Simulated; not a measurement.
# How long does CCSD(T) take for C4H5NO2?

C4H5NO2 (SMILES Nc1cc(O)co1) has 12 atoms, and is taken here as neutral and with spin multiplicity 1. A run at the CCSD(T)/def2-SVP level (123 basis functions) finished in 17 s, on 2 threads of an Intel Xeon Platinum 8488C (Sapphire Rapids). Every run below took under a minute.

Neighbour distances include: C–O 1.34 to 1.39 Å, C–N 1.38 Å, C–C 1.37 to 1.44 Å, O–H 0.96 Å. Single points, run with an electronic-structure code. Each one ran with 2 threads of an Intel Xeon Platinum 8488C (Sapphire Rapids).
- MP2 (def2-TZVPP, 287 functions; 7 frozen orbitals): 7.8 s; energy −359.96469 hartree, correlation energy −1.30471 hartree
- CCSD(T) (def2-SVP, 123 functions; 7 frozen orbitals): 17 s; energy −359.36318 hartree, correlation energy −1.12174 hartree

No ratio is drawn from the two times, since the runs differ in settings.

Another geometry was used too. Neighbour distances include: C–O 1.34 to 1.37 Å, C–N 1.38 Å, C–C 1.36 to 1.42 Å, O–H 0.96 Å. Single point, computed with an electronic-structure code. Settings: def2-SVP (123 functions); no search from other starts. r²SCAN-D4 took 1.5 s on 2 threads of an Intel Xeon Platinum 8488C (Sapphire Rapids). Result: energy −360.13930 hartree, HOMO–LUMO gap 4.78 eV.

The CCSD(T)/def2-SVP run was launched with `dft run input.yaml --threads 2 --pin off --max-ram 5220MiB --events-out events.jsonl --progress --plain --runs-dir runs`.

Each time is the wall time of a single run on a shared host, where other jobs can slow it. The times of the program are those of a development build of December 2026. Unless noted, its times include a search for a lower state from other starts. The results hold for the settings shown, and need not be converged.
